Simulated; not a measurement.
# InGaN2: results and run times by method

The system is a periodic cell of composition InGaN2. A run at the HSE06 level (16 atoms, 4×4×4 k mesh) took 3.1 min, on 8 threads of an Intel Xeon 6975P-C (Granite Rapids).

Starting cell: 16 atoms, space group P1, edges of 5.828, 6.429 and 6.730 Å, angles of 105.2°, 90° and 117°, 13.43 Å³ per atom. Relaxations of cell and atoms, computed with an electronic-structure code. Settings: a 4×4×4 k mesh; no spin polarisation.

| Method | Basis | Relaxed volume (Å³/atom) | Gap (eV) | Wall time | Hardware |
| --- | --- | --- | --- | --- | --- |
| PBEsol | PAW, 420 eV | 13.26 | 0.60 | 1.9 min | 4 threads, Intel Xeon Platinum 8175M (Skylake) |
| r²SCAN | PAW, 500 eV | 13.31 | 0.96 | 2.1 min | 4 threads, Intel Xeon Platinum 8488C (Sapphire Rapids) |

No ratio is drawn from the two times, since the runs differ in hardware and settings.

Another cell: 16 atoms, space group P1, edges of 5.789, 6.375 and 6.769 Å, angles of 105.2°, 90° and 117.3°, 13.26 Å³ per atom. Single points with forces, stress and bands on a path, computed with an electronic-structure code. Settings: plane waves to 420 eV with PAW; no spin polarisation.

| Method | k mesh | Gap (eV) | Pressure (GPa) | Largest force (eV/Å) | Wall time | Hardware |
| --- | --- | --- | --- | --- | --- | --- |
| PBEsol | 8×8×6 | 0.60 | 0.0 | 0.002 | 1.9 min | 4 threads, Intel Xeon Platinum 8175M (Skylake) |
| HSE06 | 4×4×4 | 1.71 | −0.2 | 0.104 | 3.1 min | 8 threads, Intel Xeon 6975P-C (Granite Rapids) |

No cost ratio is given, since the runs differ in hardware and settings.

The HSE06 run was launched with `dft run input.yaml --threads 8 --pin off --max-ram 20480MiB --backend cpu --events-out ev --progress --plain --runs-dir out`.

Each time is the wall time of a single run on a host shared with other jobs, which makes it rough. The times of the program are those of a development build of December 2026. Gaps are read on the k mesh, which can miss the band edges. The results hold for the settings shown, and need not be converged.
